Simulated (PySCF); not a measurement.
C8H9N at 2 levels of theory: results, times and hardware

C8H9N (SMILES CNc1cccc2c1C2) has 18 atoms, and is taken here as neutral and with spin multiplicity 1. An NMR calculation at the PBE0/pcSseg-1 level (198 basis functions) finished in 48 s in PySCF, on 1 thread of an Intel Xeon at 2.6 GHz. Every run below took under five minutes.

Neighbour distances: C–N 1.38 to 1.44 Å, C–C 1.36 to 1.49 Å, N–H 1.01 Å, C–H 1.08 to 1.10 Å. NMR calculations, computed with PySCF 2.14.0 (with in-house routines). Settings: pcSseg-1 (198 functions); density fitting. Hardware for each run: 1 thread of an Intel Xeon at 2.6 GHz.

Method   Mean C shielding (ppm)  Mean H shielding (ppm)  HOMO–LUMO gap (eV)  Wall time  Notes
HCTH407  88.2                    27.30                   4.13                64 s       also field gradients and a triplet excitation
PBE0     86.6                    27.12                   5.90                48 s       continuum solvent, dichloromethane

No cost ratio is given, since the runs differ in settings.

Times are wall-clock times, each measured once on a host shared with other jobs, which makes it rough. Results belong to these settings; their convergence is not shown here.
